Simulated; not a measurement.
How long does r²SCAN take for GeSi3H?

GeSi3H (SMILES [Si]=[Ge]1[Si]=[SiH]1) has 5 atoms, and is taken here as neutral and with spin multiplicity 2. A run at the r²SCAN-D4/def2-SVP level (91 basis functions) finished in 4.2 s, on 2 threads of an AMD EPYC 7R43 (Zen 3). Every run below took under ten seconds.

Neighbour distances: Ge–Si 2.29 to 2.66 Å, Si–Si 2.21 Å, Si–H 1.49 Å. Single points, computed with an electronic-structure code. Settings: unrestricted. Each one ran with 2 threads of an AMD EPYC 7R43 (Zen 3).

Method     Basis                    Energy (hartree)  Wall time  Notes
r²SCAN-D4  def2-SVP (91 functions)  −2945.37344       4.2 s      no search from other starts
HF         STO-3G (46 functions)    −2908.91899       3.6 s

No cost ratio is given, since the runs differ in settings. ⟨S²⟩ of the unrestricted determinant reaches 1.19, against 0.75 for a pure spin state.

The r²SCAN-D4/def2-SVP run was launched with:
    dft run input.yaml --threads 2 --pin off --max-ram 4350MiB --events-out events.jsonl --progress --plain --runs-dir runs

Each time is the wall time of a single run on a host shared with other jobs, which makes it rough. The program was a development build of December 2026, and later builds may differ in speed. Unless noted, its times include a search for a lower state from other starts. Results belong to these settings; their convergence is not shown here.
